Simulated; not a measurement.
# How long does CCSD(T) take for P4S3?

P4S3 has 7 atoms, and is taken here with a charge of +1 and with spin multiplicity 2. A run at the CCSD(T)/def2-TZVPP level (294 basis functions) needed 23 s, on one NVIDIA H100 GPU and 2 threads of an AMD EPYC 7R13 (Zen 3). Every run below took under a minute.

Neighbour distances: P–S 2.09 to 2.10 Å, P–P 2.23 Å. Single points, computed with an electronic-structure code. Settings: unrestricted. Hardware for each run: one NVIDIA H100 GPU and 2 threads of an AMD EPYC 7R13 (Zen 3).

| Method | Basis | Energy (hartree) | Correlation energy (hartree) | Wall time | Notes |
| --- | --- | --- | --- | --- | --- |
| PBE-D4 | def2-TZVPP (294 functions) | −2558.82123 | – | 19 s |  |
| r²SCAN-D4 | def2-TZVPP (294 functions) | −2559.73362 | – | 24 s |  |
| B3LYP-D4 | def2-TZVPP (294 functions) | −2560.03275 | – | 20 s |  |
| PBE0-D4 | def2-TZVPP (294 functions) | −2558.99957 | – | 26 s |  |
| ωB97M-V | def2-TZVPP (294 functions) | −2559.76595 | – | 25 s |  |
| B2PLYP | def2-TZVPP (294 functions) | −2559.02513 | – | 34 s | 35 frozen orbitals |
| MP2 | def2-QZVPP (490 functions) | −2556.67247 | −1.17993 | 29 s | 35 frozen orbitals |
| CCSD(T) | def2-TZVPP (294 functions) | −2556.63305 | −1.21305 | 23 s | 35 frozen orbitals |

No ratio to PBE-D4/def2-TZVPP is drawn for the higher levels, because of different settings or searches for a lower state.

The CCSD(T)/def2-TZVPP run was launched with `dft run in.yaml --threads 2 --pin off --events-out ev --progress --plain --max-ram 22528MiB --backend cuda --devices 0, --max-vram 18GiB`.

Each time is the wall time of a single run on a shared host, where other jobs can slow it. Other jobs may have used the GPU too. The times of the program are those of a development build of December 2026. Unless noted, its times include a search for a lower state from other starts. Results belong to these settings; their convergence is not shown here.
